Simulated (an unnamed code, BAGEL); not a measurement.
The cost of calculations on C2H2FSe

C2H2FSe has 6 atoms, and is taken here as neutral and with spin multiplicity 2. A run at the PBE0/def2-TZVPD level (189 basis functions) took 21 s in the unnamed code, on 2 threads of an Arm Neoverse V1. Every run below took under a minute.

Neighbour distances: C–Se 1.86 Å, C–F 1.38 Å, C–C 1.35 Å, C–H 1.09 Å. Single point, run with the unnamed code. Settings: def2-TZVPD (189 functions); unrestricted. PBE0 took 21 s on 2 threads of an Arm Neoverse V1. Result: energy −2578.35377 hartree.

Another geometry was used too. Neighbour distances: C–Se 1.86 Å, C–F 1.36 Å, C–C 1.33 Å, C–H 1.07 to 1.08 Å. Single point, run with BAGEL 1.2.2. Settings: def2-SVPD (120 functions); restricted open-shell; density fitting with qzvpp-jkfit. HF took 7.5 s on 1 thread of an Arm Neoverse V1. Result: energy −2575.70391 hartree, dipole 2.00 D.

The PBE0/def2-TZVPD run was launched with:
    dft run input.yaml --threads 2 --pin off --max-ram 4350MiB --events-out events.jsonl --progress --plain --runs-dir runs

Times are wall-clock times, each measured once on a shared host, where other jobs can slow it. The times of the unnamed code are those of a development build of December 2026. Unless noted, its times include a search for a lower state from other starts. The results hold for the settings shown, and need not be converged.
